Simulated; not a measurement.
# What MP2 and CCSD(T) cost for SnPNH3

SnPNH3 (SMILES [NH3+][Sn-]=[P]) has 6 atoms, and is taken here as neutral and with spin multiplicity 2. A run at the CCSD(T)/def2-SVP level (73 basis functions) needed 24 s, on 1 thread of an Arm Neoverse V2. Every run below took under a minute.

Neighbour distances: Sn–P 2.39 Å, Sn–N 2.46 Å, N–H 1.02 Å. Single points, run with an electronic-structure code. Settings: unrestricted; core potential. Hardware for each run: 1 thread of an Arm Neoverse V2.
- MP2 (def2-TZVPP, 165 functions; 10 frozen orbitals): 46 s; energy −610.95963 hartree, correlation energy −0.63766 hartree
- CCSD(T) (def2-SVP, 73 functions; 10 frozen orbitals): 24 s; energy −610.54439 hartree, correlation energy −0.41183 hartree

No ratio is drawn from the two times, since the runs differ in settings. ⟨S²⟩ of the unrestricted determinant reaches 1.38, against 0.75 for a pure spin state. The T1 diagnostic reaches 0.046, so coupled cluster is less dependable here than usual.

The CCSD(T)/def2-SVP run was launched with `dft run input.yaml --threads 1 --pin off --max-ram 2610MiB --events-out events.jsonl --progress --plain --runs-dir runs`.

Times are wall-clock times, each measured once on a host shared with other jobs, which makes it rough. The times of the program are those of a development build of December 2026. Unless noted, its times include a search for a lower state from other starts. Results belong to these settings; their convergence is not shown here.
